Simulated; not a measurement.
# Timings for C5H4NOP: r²SCAN, CCSD(T) and more

C5H4NOP (SMILES Cc1cpc(C#N)o1) has 12 atoms, and is taken here as neutral and with spin multiplicity 1. A run at the CCSD(T)/def2-SVP level (136 basis functions) finished in 23 s, on 4 threads of an Arm Neoverse V1. Every run below took under a minute.

Neighbour distances include: C–P 1.74 to 1.78 Å, C–O 1.36 to 1.37 Å, C–N 1.18 Å, C–C 1.38 to 1.49 Å. Single points, run with an electronic-structure code. Hardware for each run: 4 threads of an Arm Neoverse V1.

| Method | Basis | Energy (hartree) | Correlation energy (hartree) | Wall time | Notes |
| --- | --- | --- | --- | --- | --- |
| MP2 | def2-TZVPP (315 functions) | −663.16019 | −1.35965 | 9.3 s | 12 frozen orbitals |
| CCSD(T) | def2-SVP (136 functions) | −662.51080 | −1.19591 | 23 s | 12 frozen orbitals |

No ratio is drawn from the two times, since the runs differ in settings.

Another geometry was used too. Neighbour distances include: C–P 1.73 to 1.76 Å, C–O 1.33 to 1.35 Å, C–N 1.15 Å, C–C 1.36 to 1.49 Å. Single point, run with an electronic-structure code. Settings: def2-SVP (136 functions); no search from other starts. r²SCAN-D4 took 1.9 s on 4 threads of an Arm Neoverse V1. Result: energy −663.68027 hartree.

The CCSD(T)/def2-SVP run was launched with `dft run input.yaml --threads 4 --pin off --max-ram 7830MiB --events-out events.jsonl --progress --plain --runs-dir runs`.

Each time is the wall time of a single run on a shared host, where other jobs can slow it. The program was a development build of December 2026, and later builds may differ in speed. Unless noted, its times include a search for a lower state from other starts. The results hold for the settings shown, and need not be converged.
